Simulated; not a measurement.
# Timings for YIr3: PBE and r²SCAN

The system is a crystal of composition YIr3. A relaxation of cell and atoms at the r²SCAN level (12 atoms, 12×12×12 k mesh) finished in 38 min, on 1 thread of an Arm Neoverse V2.

Starting cell: 12 atoms, space group R-3m, edges of 9.263 Å, angles of 33.1°, 17.63 Å³ per atom. Relaxations of cell and atoms, computed with an electronic-structure code. Settings: a 12×12×12 k mesh; no spin polarisation.

| Method | Basis | Relaxed volume (Å³/atom) | Gap (eV) | Wall time | Hardware | Notes |
| --- | --- | --- | --- | --- | --- | --- |
| PBE | PAW, 420 eV | 17.85 | none | 3.3 min | 4 threads, Intel Xeon 6975P-C (Granite Rapids) | also fields on a grid |
| r²SCAN | PAW, 500 eV | 17.54 | none | 38 min | 1 thread, Arm Neoverse V2 |  |

No ratio is drawn from the two times, since the runs differ in hardware and settings.

The r²SCAN run was launched with `dft run input.yaml --threads 1 --pin off --max-ram 3072MiB --backend cpu --events-out ev --progress --plain --runs-dir out`.

Times are wall-clock times, each measured once on a shared host, where other jobs can slow it. The program was a development build of December 2026, and later builds may differ in speed. Results belong to these settings; their convergence is not shown here.
